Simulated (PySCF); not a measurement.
# How long does PBE0 take for C6H6O4?

C6H6O4 (SMILES CC(=O)OC1C=COC1=O) has 16 atoms, and is taken here as neutral and with spin multiplicity 1. An NMR calculation at the PBE0/pcSseg-1 level (200 basis functions) needed 26 s in PySCF, on 1 thread of an Arm Neoverse V2. Every run below took under a minute.

Neighbour distances: C–O 1.19 to 1.42 Å, C–C 1.33 to 1.54 Å, C–H 1.07 to 1.10 Å. NMR calculations with field gradients, run with PySCF 2.14.0 (with in-house routines). Settings: pcSseg-1 (200 functions); density fitting. Each one ran with 1 thread of an Arm Neoverse V2.
- HCTH407 (also a triplet excitation): 41 s; mean C shielding 69.2 ppm, mean H shielding 27.32 ppm, HOMO–LUMO gap 4.25 eV
- PBE0: 26 s; mean C shielding 67.9 ppm, mean H shielding 27.31 ppm, HOMO–LUMO gap 6.49 eV

No cost ratio is given, since the runs differ in settings.

Times are wall-clock times, each measured once on a host shared with other jobs, which makes it rough. The results hold for the settings shown, and need not be converged.
